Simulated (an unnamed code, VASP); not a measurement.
# What PBE cost for NaMgSb

The system is a crystal of composition NaMgSb.

Cell: 6 atoms, space group P4/nmm, edges of 4.660, 4.660 and 7.697 Å, angles of 90°, 27.86 Å³ per atom. Single points, run with the unnamed code. Settings: a 6×6×4 k mesh; no spin polarisation. Each run used 1 thread of an Arm Neoverse V1.
- PBE (plane waves to 420 eV with PAW; also forces and stress): 13 s; gap 1.10 eV, pressure 0.0 GPa, largest force 0.001 eV/Å
- PBEsol (plane waves to 420 eV with PAW; also forces, stress, bands on a path, DOS, Bader charges, populations and fields on a grid): 1.8 min; gap 1.06 eV, pressure −1.0 GPa, largest force 0.105 eV/Å
- r²SCAN (plane waves to 500 eV with PAW; started from an earlier run; also bands on a path): 95 s; gap 1.52 eV

No ratio to PBE is drawn for r²SCAN, since the runs differ in settings.

Another cell: 6 atoms, space group P4/nmm, edges of 4.530, 4.530 and 7.642 Å, angles of 90°, 26.13 Å³ per atom. Single point with forces and stress, run with VASP 6.6.1. Settings: plane waves to 520 eV with PAW (Mg, Na_pv, Sb); a 2×2×1 k mesh; no spin polarisation. HSE06 result: gap 1.83 eV, pressure 2.2 GPa, largest force 0.240 eV/Å.

Each step of the HSE06 run was launched with `mpirun -np 1 vasp_std > vasp.out`.

Times are wall-clock times, each measured once on a shared host, where other jobs can slow it. The unnamed code was a development build of December 2026, and later builds may differ in speed. Gaps are read on the k mesh, which can miss the band edges. The 2×2×1 mesh is coarse, and a denser one would cost more. The results hold for the settings shown, and need not be converged.
